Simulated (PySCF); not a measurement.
# How long does PBE0 take for C7H9OP?

C7H9OP (SMILES C=CP(=O)(C#CC)C=C) has 18 atoms, and is taken here as neutral and with spin multiplicity 1. An NMR calculation at the PBE0/pcSseg-1 level (205 basis functions) took 35 s in PySCF, on 1 thread of an Arm Neoverse V1. Every run below took under a minute.

Neighbour distances: P–O 1.50 Å, C–P 1.77 to 1.81 Å, C–C 1.22 to 1.45 Å, C–H 1.09 to 1.10 Å. NMR calculations, run with PySCF 2.14.0 (with in-house routines). Settings: pcSseg-1 (205 functions); density fitting. Each run used 1 thread of an Arm Neoverse V1.

| Method | Mean C shielding (ppm) | Mean H shielding (ppm) | HOMO–LUMO gap (eV) | Wall time | Notes |
| --- | --- | --- | --- | --- | --- |
| PBE0 | 75.4 | 26.13 | 6.90 | 35 s | continuum solvent, chloroform |
| ωB97X-D | 75.4 | 26.42 | 10.44 | 45 s |  |

No ratio is drawn from the two times, since the runs differ in settings.

Times are wall-clock times, each measured once on a shared host, where other jobs can slow it. Results belong to these settings; their convergence is not shown here.
